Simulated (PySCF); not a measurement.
# How long does PBE0 take for C5H4FNO2?

C5H4FNO2 (SMILES Nc1cc(F)coc1=O) has 13 atoms, and is taken here as neutral and with spin multiplicity 1. An NMR calculation at the PBE0/pcSseg-1 level (173 basis functions) took 19 s in PySCF, on 1 thread of an Arm Neoverse V2. Every run below took under a minute.

Neighbour distances include: C–F 1.34 Å, C–O 1.21 to 1.35 Å, C–N 1.35 Å, C–C 1.35 to 1.47 Å. NMR calculations, run with PySCF 2.14.0 (with in-house routines). Settings: density fitting. Each run used 1 thread of an Arm Neoverse V2.
- HCTH407 (def2-SVPD, 221 functions; also field gradients, a triplet excitation and fields on a grid): 42 s; mean C shielding 64.1 ppm, mean H shielding 26.33 ppm, HOMO–LUMO gap 2.83 eV
- CAM-B3LYP (pcSseg-1, 173 functions): 21 s; mean C shielding 41.4 ppm, mean H shielding 26.26 ppm, HOMO–LUMO gap 6.88 eV
- PBE0 (pcSseg-1, 173 functions; also field gradients and a triplet excitation): 19 s; mean C shielding 47.2 ppm, mean H shielding 26.16 ppm, HOMO–LUMO gap 4.63 eV

No ratio to HCTH407/def2-SVPD is drawn for CAM-B3LYP/pcSseg-1 or PBE0/pcSseg-1, since the runs differ in settings.

Each time is the wall time of a single run on a host shared with other jobs, which makes it rough. Results belong to these settings; their convergence is not shown here.
